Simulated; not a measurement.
Timings for Zn10H30Se10: PBE and PBE0

Zn10H30Se10 has 50 atoms, and is taken here as neutral and with spin multiplicity 3, which need not be its ground state. A run at the PBE0-D4/def2-TZVP level (1140 basis functions) finished in 67 s, on one NVIDIA H100 GPU and 11 threads of an AMD EPYC 7R13 (Zen 3). Every run below took under five minutes.

Neighbour distances: Zn–Se 2.44 to 2.90 Å, Zn–Zn 2.97 to 3.02 Å, Se–H 1.48 to 1.53 Å, Zn–H 1.56 to 1.79 Å. Single points, run with an electronic-structure code. Settings: def2-TZVP (1140 functions); unrestricted; no search from other starts; density fitting. Hardware for each run: one NVIDIA H100 GPU and 11 threads of an AMD EPYC 7R13 (Zen 3).

Method   Energy (hartree)  Wall time  Notes
PBE-D4   −41821.26198      19 s       started from an earlier run
PBE0-D4  −41822.20108      67 s

No ratio is drawn from the two times, since the runs differ in settings.

The PBE0-D4 run was launched with:
    dft run in.yaml --threads 11 --pin off --events-out ev --progress --plain --max-ram 110592MiB --backend cuda --devices 0, --max-vram 75GiB

Times are wall-clock times, each measured once on a shared host, where other jobs can slow it. The program was a development build of December 2026, and later builds may differ in speed. Results belong to these settings; their convergence is not shown here.
